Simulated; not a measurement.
# How long does CCSD(T) take for AuO?

AuO (SMILES [O][Au]) has 2 atoms, and is taken here as neutral and with spin multiplicity 2. A run at the CCSD(T)/def2-TZVPP level (87 basis functions) finished in 27 s, on 1 thread of an Intel Xeon Platinum 8259CL (Cascade Lake).

Neighbour distances at the start: Au–O 1.88 Å. Geometry optimisations, computed with an electronic-structure code. Settings: def2-TZVPP (87 functions); unrestricted; core potential. Each one ran with 2 threads of an Intel Xeon Platinum 8375C (Ice Lake).

| Method | Energy (hartree) | Dipole (D) | Wall time | Notes |
| --- | --- | --- | --- | --- |
| PBE-D4 | −210.85619 | 3.05 | 13 s |  |
| r²SCAN-D4 | −210.90877 | 3.14 | 17 s |  |
| B3LYP-D4 | −210.93454 | 3.35 | 9.9 s |  |
| B2PLYP | −210.69225 | – | 18 s | 1 frozen orbital |

No ratio to PBE-D4 is drawn for r²SCAN-D4, B3LYP-D4 or B2PLYP, because of possibly different numbers of steps.

Another geometry was used too. Neighbour distances: Au–O 1.90 Å. Single point, run with an electronic-structure code. Settings: def2-TZVPP (87 functions); unrestricted; core potential. CCSD(T) (1 frozen orbital) took 27 s on 1 thread of an Intel Xeon Platinum 8259CL (Cascade Lake). Result: energy −210.40111 hartree, correlation energy −0.80257 hartree.

The CCSD(T) run was launched with `dft run input.yaml --threads 1 --pin off --max-ram 2610MiB --events-out events.jsonl --progress --plain --runs-dir runs`.

Times are wall-clock times, each measured once on a host shared with other jobs, which makes it rough. The times of the program are those of a development build of December 2026. Unless noted, its times include a search for a lower state from other starts. Results belong to these settings; their convergence is not shown here.
